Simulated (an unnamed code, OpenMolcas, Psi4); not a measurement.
# HgCl2 at 15 levels of theory: results, times and hardware

HgCl2 has 3 atoms, and is taken here as neutral and with spin multiplicity 1. A run at the CCSD(T)/def2-TZVPP level (143 basis functions) finished in 10 s in the unnamed code, on 2 threads of an Intel Xeon Platinum 8488C (Sapphire Rapids), building on an earlier run.

Neighbour distances: Hg–Cl 2.28 Å. Single points, run with the unnamed code. Settings: no search from other starts; core potential; started from an earlier run. Each run used 2 threads of an Intel Xeon Platinum 8488C (Sapphire Rapids).

| Method | Basis | Energy (hartree) | Correlation energy (hartree) | HOMO–LUMO gap (eV) | Wall time | Notes |
| --- | --- | --- | --- | --- | --- | --- |
| BLYP-D4 | def2-TZVP (117 functions) | −1073.96487 | – | 4.04 | 1.2 s |  |
| revPBE-D4 | def2-TZVP (117 functions) | −1073.90374 | – | 4.16 | 1.6 s |  |
| B97M-V | def2-TZVP (117 functions) | −1073.73849 | – | 4.77 | 3.1 s |  |
| r²SCAN-D4 | def2-TZVP (117 functions) | −1073.99407 | – | 4.59 | 2.2 s | also forces |
| HF | def2-TZVP (117 functions) | −1071.62099 | – | 13.14 | 0.80 s |  |
| B3LYP-D4 | def2-TZVP (117 functions) | −1074.07305 | – | 5.87 | 1.4 s |  |
| HSE06-D4 | def2-TZVP (117 functions) | −1073.66735 | – | 5.65 | 1.3 s |  |
| ωB97M-V | def2-TZVP (117 functions) | −1073.85760 | – | 10.71 | 3.4 s |  |
| B2PLYP | def2-TZVP (117 functions) | −1073.53016 | – | – | 2.2 s | 10 frozen orbitals |
| MP2 | def2-TZVP (117 functions) | −1072.43074 | −0.80975 | – | 1.1 s | 10 frozen orbitals |
| RPA@PBE | def2-TZVP (117 functions) | −1072.73989 | −1.16862 | – | 1.9 s | 10 frozen orbitals |
| CCSD(T) | def2-TZVPP (143 functions) | −1072.66897 | −1.04657 | – | 10 s | 10 frozen orbitals |

No ratio to BLYP-D4/def2-TZVP is drawn for the higher levels, because of different settings or a start from an earlier run.

Another geometry was used too. Neighbour distances: Hg–Cl 2.30 Å. Single points, computed with OpenMolcas 26.06. Hardware for each run: 1 thread of an Arm Neoverse V2.

| Method | Basis | Energy (hartree) | Correlation energy (hartree) | HOMO–LUMO gap (eV) | Dipole (D) | Notes |
| --- | --- | --- | --- | --- | --- | --- |
| PBE | def2-SVP (68 functions) | −1073.31032 | – | 3.87 | 0.02 | core potential; also forces |
| HF | def2-SVP (68 functions) | −1071.29070 | – | 12.93 | 0.04 | core potential; also forces |
| PBE0 | def2-SVP (68 functions) | −1073.34745 | – | 6.17 | 0.03 | core potential; also forces |
| B2PLYP | def2-TZVP (117 functions) | −1073.52965 | – | – | – | 10 frozen orbitals; core potential |
| MP2 | def2-SVPD (89 functions) | −1071.96916 | −0.65698 | – | – | 10 frozen orbitals; core potential |
| CCSD | ANO-RCC-VDZ (78 functions) | −20525.91722 | −0.24606 | – | – | 40 frozen orbitals; DKH2 |

With matching settings and hardware, PBE0/def2-SVP took about as long as PBE/def2-SVP. No ratio to PBE/def2-SVP is drawn for B2PLYP/def2-TZVP, MP2/def2-SVPD or CCSD/ANO-RCC-VDZ, since the runs differ in settings.

The geometry is the same as just above. Single points, run with Psi4 1.11. Settings: core potential.

| Method | Basis | Energy (hartree) | Correlation energy (hartree) | HOMO–LUMO gap (eV) | Dipole (D) | Hardware | Notes |
| --- | --- | --- | --- | --- | --- | --- | --- |
| PBE | def2-SVP (68 functions) | −1073.31032 | – | 3.87 | 0.02 | 1 thread, Intel Xeon Platinum 8559C (Emerald Rapids) | also forces |
| HF | def2-SVP (68 functions) | −1071.29070 | – | 12.93 | 0.04 | 1 thread, Intel Xeon Platinum 8581C (Emerald Rapids) |  |
| PBE0 | def2-SVP (68 functions) | −1073.34746 | – | 6.17 | 0.03 | 1 thread, Intel Xeon 6975P-C (Granite Rapids) |  |
| B2PLYP | def2-TZVP (117 functions) | −1073.52966 | – | – | – | 1 thread, Intel Xeon 6975P-C (Granite Rapids) | 10 frozen orbitals; density fitting for correlation |
| MP2 | def2-TZVP (117 functions) | −1072.42943 | −0.80854 | – | – | 1 thread, Intel Xeon Platinum 8581C (Emerald Rapids) | 10 frozen orbitals |
| CCSD(T) | def2-SVP (68 functions) | −1071.92661 | −0.63592 | – | – | 1 thread, Intel Xeon Platinum 8559C (Emerald Rapids) | 10 frozen orbitals |

No ratio to PBE/def2-SVP is drawn for the higher levels, since the runs differ in hardware or settings.

The CCSD(T)/def2-TZVPP run was launched with `dft run in.yaml --threads 2 --pin off --events-out ev --progress --plain --max-ram 4352MiB`.

Times are wall-clock times, each measured once on a host shared with other jobs, which makes it rough. The times of the unnamed code are those of a development build of December 2026. Results belong to these settings; their convergence is not shown here.
